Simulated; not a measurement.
# How long does CCSD(T) take for TiAlH3O3I4?

TiAlH3O3I4 has 12 atoms, and is taken here as neutral and with spin multiplicity 1. A run at the CCSD(T)/def2-TZVP level (364 basis functions) took 44 s, on one NVIDIA H100 GPU and 4 threads of an AMD EPYC 7R13 (Zen 3). Every run below took under a minute.

Neighbour distances include: Ti–I 2.54 to 3.10 Å, Al–I 2.79 Å, Ti–Al 3.12 Å, Ti–O 1.78 Å. The geometry comes from a search for a transition state. Single points, computed with an electronic-structure code. Settings: core potential. Hardware for each run: one NVIDIA H100 GPU and 4 threads of an AMD EPYC 7R13 (Zen 3).

| Method | Basis | Energy (hartree) | Dipole (D) | Wall time | Notes |
| --- | --- | --- | --- | --- | --- |
| LDA | def2-TZVPP | −2504.43729 | 1.92 | 4.8 s | also forces |
| PBE-D4 | def2-TZVPP | −2510.14049 | 1.86 | 4.3 s | also forces |
| B97M-V | def2-TZVPP | −2510.34061 | 2.03 | 5.5 s | also forces |
| r²SCAN-D4 | def2-TZVPP | −2511.07346 | 1.90 | 4.6 s | also forces |
| B3LYP-D4 | def2-TZVPP | −2511.18659 | 2.07 | 4.6 s | also forces |
| PBE0-D4 | def2-TZVPP | −2510.25288 | 2.02 | 4.2 s | also forces |
| ωB97M-V | def2-TZVPP | −2510.52397 | 1.89 | 7.5 s | also forces |
| PBE-QIDH | def2-TZVPP | −2509.41056 | – | 6.2 s |  |
| MP2 | def2-TZVPP | −2507.07536 | – | 4.6 s |  |
| CCSD(T) | def2-TZVP (364 functions) | −2506.95468 | – | 44 s |  |

No ratio to PBE-D4/def2-TZVPP is drawn for the higher levels, because of different settings or a GPU on a shared host.

Each time is the wall time of a single run on a shared host, where other jobs can slow it. Other jobs may have used the GPU too. The program was a development build of December 2026, and later builds may differ in speed. Unless noted, its times include a search for a lower state from other starts. The results hold for the settings shown, and need not be converged.
